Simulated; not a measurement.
# NHSeS at 3 levels of theory: results, times and hardware

NHSeS (SMILES N=S=[Se]) has 4 atoms, and is taken here as neutral and with spin multiplicity 1. A run at the CCSD(T)/def2-TZVPP level (135 basis functions) finished in 17 s, on 1 thread of an Intel Xeon 6975P-C (Granite Rapids). Every run below took under a minute.

Neighbour distances: Se–S 2.10 Å, N–S 1.56 Å, N–H 1.03 Å. Single points, run with an electronic-structure code. Each one ran with 1 thread of an Intel Xeon 6975P-C (Granite Rapids).
- PBE0 (def2-TZVPD, 149 functions; also forces): 3.0 s; energy −2854.61945 hartree, HOMO–LUMO gap 3.47 eV, dipole 0.54 D
- CCSD(T) (def2-TZVPP, 135 functions; 15 frozen orbitals): 17 s; energy −2853.09060 hartree, correlation energy −0.71241 hartree

No ratio is drawn from the two times, since the runs differ in settings.

Another geometry was used too. Neighbour distances: Se–S 2.08 Å, N–S 1.53 Å, N–H 1.01 Å. Single point, computed with an electronic-structure code. Settings: def2-SVP (69 functions); no search from other starts. r²SCAN-D4 took 0.74 s on 1 thread of an Intel Xeon 6975P-C (Granite Rapids). Result: energy −2854.53433 hartree.

The CCSD(T)/def2-TZVPP run was launched with `dft run input.yaml --threads 1 --pin off --max-ram 2610MiB --events-out events.jsonl --progress --plain --runs-dir runs`.

Times are wall-clock times, each measured once on a host shared with other jobs, which makes it rough. The times of the program are those of a development build of December 2026. Unless noted, its times include a search for a lower state from other starts. Results belong to these settings; their convergence is not shown here.
